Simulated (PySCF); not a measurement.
# Timings for C6H11NO: ωB97X-D and PBE0

C6H11NO (SMILES COCC1CC=NC1) has 19 atoms, and is taken here as neutral and with spin multiplicity 1. An NMR calculation at the PBE0/6-31++G** level (210 basis functions) finished in 35 s in PySCF, on 1 thread of an Arm Neoverse V1. Every run below took under a minute.

Neighbour distances: C–O 1.41 Å, C–N 1.26 to 1.44 Å, C–C 1.50 to 1.55 Å, C–H 1.08 to 1.10 Å. NMR calculations with field gradients, computed with PySCF 2.14.0 (with in-house routines). Settings: density fitting. Each run used 1 thread of an Arm Neoverse V1.
- PBE0 (6-31++G**, 210 functions): 35 s; mean C shielding 126.8 ppm, mean H shielding 28.10 ppm, HOMO–LUMO gap 7.09 eV
- ωB97X-D (pcSseg-1, 191 functions; also fields on a grid): 54 s; mean C shielding 111.7 ppm, mean H shielding 28.24 ppm, HOMO–LUMO gap 11.23 eV

No ratio is drawn from the two times, since the runs differ in settings.

Times are wall-clock times, each measured once on a host shared with other jobs, which makes it rough. Results belong to these settings; their convergence is not shown here.
